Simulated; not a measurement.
# ZrBi at 3 levels of theory: results, times and hardware

The system is a crystal of composition ZrBi. A run at the r²SCAN level (4 atoms, 10×10×6 k mesh) finished in 21 s, on 2 threads of an Arm Neoverse V2. Every run below took under a minute.

Cell: 4 atoms, space group P6_3/mmc, edges of 4.039, 4.039 and 7.661 Å, angles of 90°, 90° and 120°, 27.05 Å³ per atom. Single points with forces, stress and populations, run with an electronic-structure code. Settings: a 10×10×6 k mesh; no spin polarisation. Each run used 2 threads of an Arm Neoverse V2.

| Method | Basis | Gap (eV) | Pressure (GPa) | Wall time | Notes |
| --- | --- | --- | --- | --- | --- |
| LDA | PAW, 420 eV | none | −5.3 | 6.8 s |  |
| PBEsol | PAW, 420 eV | none | −3.4 | 7.1 s |  |
| r²SCAN | PAW, 500 eV | none | −0.8 | 21 s | also fields on a grid |

No ratio to LDA is drawn for r²SCAN, since the runs differ in settings.

The r²SCAN run was launched with `dft run input.yaml --threads 2 --pin off --max-ram 2662MiB --backend cpu --events-out ev --progress --plain --runs-dir out`.

Each time is the wall time of a single run on a shared host, where other jobs can slow it. The program was a development build of December 2026, and later builds may differ in speed. Results belong to these settings; their convergence is not shown here.
